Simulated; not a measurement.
# How long does HSE06 take for Al11SbN12?

The system is a supercell of composition Al11SbN12 with a charge of +2 per cell. A run at the HSE06 level (24 atoms, 1×1×1 shifted k mesh) finished in 4.4 s, on one NVIDIA H100 GPU and 4 threads of an AMD EPYC 7R13 (Zen 3).

Cell: 24 atoms, edges of 6.191, 6.191 and 9.287 Å, angles of 60°, 10.49 Å³ per atom. Single points with forces, populations and analysis of states, run with an electronic-structure code. Settings: a 1×1×1 shifted k mesh; no spin polarisation; symmetry off.

| Method | Basis | Gap (eV) | Largest force (eV/Å) | Wall time | Hardware |
| --- | --- | --- | --- | --- | --- |
| r²SCAN | PAW, 500 eV | 3.92 | 0.162 | 6.8 s | 4 threads, AMD EPYC 7R13 (Zen 3) |
| HSE06 | PAW, 420 eV | 4.99 | 0.291 | 4.4 s | 1 × NVIDIA H100 + 4 threads, AMD EPYC 7R13 (Zen 3) |

No cost ratio is given, since the runs differ in hardware and settings.

The HSE06 run was launched with `dft run in.yaml --threads 4 --pin off --max-ram 42750MiB --runs-dir r --events-out ev --progress --plain --backend cuda --devices 0, --max-vram 37GiB`.

Times are wall-clock times, each measured once on a host shared with other jobs, which makes it rough. Other jobs may have used the GPU too. The times of the program are those of a development build of December 2026. Gaps lie between the cell's highest filled and lowest empty level on the k mesh. The 1×1×1 mesh is coarse, and a denser one would cost more. The results hold for the settings shown, and need not be converged.
